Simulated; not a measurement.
# Timings for MoZn16Si15P32: PBEsol and HSE06

The system is a supercell of composition MoZn16Si15P32. A run at the HSE06 level (64 atoms, 1×1×1 shifted k mesh) needed 21 s, on one NVIDIA GB200 GPU and 8 threads of an Arm Neoverse V2.

Cell: 64 atoms, edges of 10.705, 10.705 and 10.445 Å, angles of 90°, 18.70 Å³ per atom. Single point with forces, populations and analysis of states, run with an electronic-structure code. Settings: plane waves to 420 eV with PAW; a 1×1×1 shifted k mesh; no spin polarisation; symmetry off. HSE06 took 21 s on one NVIDIA GB200 GPU and 8 threads of an Arm Neoverse V2. Result: gap 1.00 eV, largest force 0.362 eV/Å.

Starting cell: 64 atoms, edges of 10.705, 10.705 and 10.445 Å, angles of 90°, 18.70 Å³ per atom. Its atoms' positions may differ from those above. Relaxation of the atoms, run with an electronic-structure code. Further output: populations. Settings: plane waves to 420 eV with PAW; a 1×1×1 shifted k mesh; no spin polarisation; symmetry off. PBEsol took 3.2 s on one NVIDIA GB200 GPU and 8 threads of an Arm Neoverse V2. Result: gap 0.12 eV.

The HSE06 run was launched with `dft run in.yaml --threads 8 --pin off --max-ram 118750MiB --runs-dir r --events-out ev --progress --plain --backend cuda --devices 0, --max-vram 170GiB`.

Each time is the wall time of a single run on a host shared with other jobs, which makes it rough. Other jobs may have used the GPU too. The program was a development build of December 2026, and later builds may differ in speed. Gaps lie between the cell's highest filled and lowest empty level on the k mesh. Results belong to these settings; their convergence is not shown here.
